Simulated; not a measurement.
# Timings for C4H6MoN2O4: PBE, B2PLYP and more

C4H6MoN2O4 has 17 atoms, and is taken here with a charge of −1 and with spin multiplicity 2. A run at the B2PLYP/def2-TZVP level (386 basis functions) needed 17 s, on one NVIDIA H100 GPU and 2 threads of an AMD EPYC 7R13 (Zen 3), building on an earlier run. Every run below took under a minute.

Neighbour distances: Mo–N 2.35 Å, Mo–C 1.96 to 2.03 Å, C–O 1.17 Å, N–H 1.03 Å. Single points, run with an electronic-structure code. Settings: def2-TZVP (386 functions); unrestricted; no search from other starts; core potential. Each one ran with one NVIDIA H100 GPU and 2 threads of an AMD EPYC 7R13 (Zen 3).

| Method | Energy (hartree) | Wall time | Notes |
| --- | --- | --- | --- |
| PBE-D4 | −634.50407 | 12 s | started from an earlier run |
| r²SCAN-D4 | −634.81713 | 15 s | started from an earlier run |
| LC-ωPBE | −634.63322 | 17 s | started from an earlier run |
| PBE0-D4 | −634.41644 | 25 s |  |
| r²SCANh-D4 | −634.74540 | 19 s | started from an earlier run |
| B2PLYP | −634.54858 | 17 s | 10 frozen orbitals; started from an earlier run |

No ratio to PBE-D4 is drawn for the higher levels, because of different settings or a start from an earlier run. The highest filled level lies above zero in at least one run, where the extra charge is then held only by the finite basis.

The B2PLYP run was launched with `dft run in.yaml --threads 2 --pin off --events-out ev --progress --plain --max-ram 32768MiB --backend cuda --devices 0, --max-vram 18GiB`.

Times are wall-clock times, each measured once on a shared host, where other jobs can slow it. Other jobs may have used the GPU too. The times of the program are those of a development build of December 2026. The results hold for the settings shown, and need not be converged.
